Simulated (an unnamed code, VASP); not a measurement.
# Mg3SnSe4: results and run times by method

The system is a crystal of composition Mg3SnSe4. A relaxation of cell and atoms at the r²SCAN+rVV10 level (8 atoms, 4×4×4 k mesh) finished in 23 min in VASP, with 1 MPI rank on an AMD EPYC (Zen 3).

Starting cell: 8 atoms, space group Pm-3m, edges of 5.624 Å, angles of 90°, 22.23 Å³ per atom. Relaxation of cell and atoms, run with VASP 6.6.1. Settings: plane waves to 660 eV with PAW (Mg, Se, Sn_d); a 4×4×4 k mesh; no spin polarisation. r²SCAN+rVV10 took 23 min with 1 MPI rank on an AMD EPYC (Zen 3). Result: relaxed volume 22.34 Å³/atom, no gap.

The time of r²SCAN+rVV10 includes a first relaxation with PBE, which took 3.8 min.

Starting cell: 8 atoms, space group Pm-3m, edges of 5.855 Å, angles of 90°, 25.09 Å³ per atom. Relaxation of cell and atoms, computed with the unnamed code. Settings: plane waves to 420 eV with PAW; a 4×4×4 k mesh; no spin polarisation; PBEsol. Result: relaxed volume 22.23 Å³/atom, no gap.

Each step of the r²SCAN+rVV10 run was launched with `mpirun -np 1 vasp_std > vasp.out`.

Times are wall-clock times, each measured once on a shared host, where other jobs can slow it. The unnamed code was a development build of December 2026. The results hold for the settings shown, and need not be converged.
